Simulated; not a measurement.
# C3H4S: results and run times by method

C3H4S (SMILES C=C1CS1) has 8 atoms, and is taken here as neutral and with spin multiplicity 3, which need not be its ground state. A run at the revPBE0-D4/def2-mTZVP level (91 basis functions) finished in 6.5 s, on 2 threads of an Arm Neoverse V2. Every run below took under ten seconds.

Neighbour distances: C–S 1.73 to 1.83 Å, C–C 1.32 to 1.45 Å, C–H 1.08 to 1.09 Å. Single points, run with an electronic-structure code. Each one ran with 2 threads of an Arm Neoverse V2.
- RPBE-D4 (6-31G, 48 functions; unrestricted): 1.7 s; energy −514.62433 hartree
- revPBE0-D4 (def2-mTZVP, 91 functions; restricted open-shell): 6.5 s; energy −514.64676 hartree

No cost ratio is given, since the runs differ in settings.

The revPBE0-D4/def2-mTZVP run was launched with `dft run in.yaml --threads 2 --pin off --events-out ev --progress --plain --max-ram 4352MiB`.

Times are wall-clock times, each measured once on a host shared with other jobs, which makes it rough. The times of the program are those of a development build of December 2026. Unless noted, its times include a search for a lower state from other starts. Results belong to these settings; their convergence is not shown here.
